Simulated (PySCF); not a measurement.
# C6H10OS: results and run times by method

C6H10OS (SMILES CC1=CCCCS1=O) has 18 atoms, and is taken here as neutral and with spin multiplicity 1. An NMR calculation at the PBE0/def2-SVPD level (250 basis functions) took 45 s in PySCF, on 1 thread of an Arm Neoverse V1. Every run below took under a minute.

Neighbour distances: S–O 1.47 Å, C–S 1.83 to 1.85 Å, C–C 1.32 to 1.53 Å, C–H 1.09 to 1.10 Å. NMR calculations, run with PySCF 2.14.0 (with in-house routines). Settings: density fitting. Each one ran with 1 thread of an Arm Neoverse V1.
- HSE06 (def2-SVP, 166 functions): 34 s; mean C shielding 130.2 ppm, mean H shielding 29.34 ppm, HOMO–LUMO gap 5.48 eV
- PBE0 (def2-SVPD, 250 functions; continuum solvent, benzene): 45 s; mean C shielding 129.3 ppm, mean H shielding 29.13 ppm, HOMO–LUMO gap 6.39 eV

No ratio is drawn from the two times, since the runs differ in settings.

Times are wall-clock times, each measured once on a host shared with other jobs, which makes it rough. The results hold for the settings shown, and need not be converged.
